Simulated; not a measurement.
# Timings for C4H11Si: r²SCAN, CCSD(T) and more

C4H11Si (SMILES CC[Si+](C)C) has 16 atoms, and is taken here with a charge of +1 and with spin multiplicity 1. A run at the CCSD(T)/def2-SVP level (129 basis functions) needed 21 s, on 2 threads of an Arm Neoverse V1. Every run below took under a minute.

Neighbour distances: Si–C 1.83 to 1.84 Å, C–C 1.53 Å, C–H 1.10 to 1.11 Å. Single points, run with an electronic-structure code. Each run used 2 threads of an Arm Neoverse V1.

| Method | Basis | Energy (hartree) | Correlation energy (hartree) | HOMO–LUMO gap (eV) | Wall time | Notes |
| --- | --- | --- | --- | --- | --- | --- |
| PBE0 | def2-SVPD (192 functions) | −447.77209 | – | 6.37 | 7.5 s | also forces |
| MP2 | def2-TZVPP (320 functions) | −447.45824 | −0.80570 | – | 11 s | 9 frozen orbitals |
| CCSD(T) | def2-SVP (129 functions) | −447.12525 | −0.75058 | – | 21 s | 9 frozen orbitals |

No ratio to PBE0/def2-SVPD is drawn for MP2/def2-TZVPP or CCSD(T)/def2-SVP, since the runs differ in settings.

Another geometry was used too. Neighbour distances: Si–C 1.88 to 1.89 Å, C–C 1.54 Å, C–H 1.09 Å. Single point, computed with an electronic-structure code. Settings: def2-SVP (129 functions); no search from other starts. r²SCAN-D4 took 2.9 s on 2 threads of an Arm Neoverse V1. Result: energy −447.94348 hartree.

The CCSD(T)/def2-SVP run was launched with `dft run input.yaml --threads 2 --pin off --max-ram 4350MiB --events-out events.jsonl --progress --plain --runs-dir runs`.

Each time is the wall time of a single run on a host shared with other jobs, which makes it rough. The program was a development build of December 2026, and later builds may differ in speed. Unless noted, its times include a search for a lower state from other starts. Results belong to these settings; their convergence is not shown here.
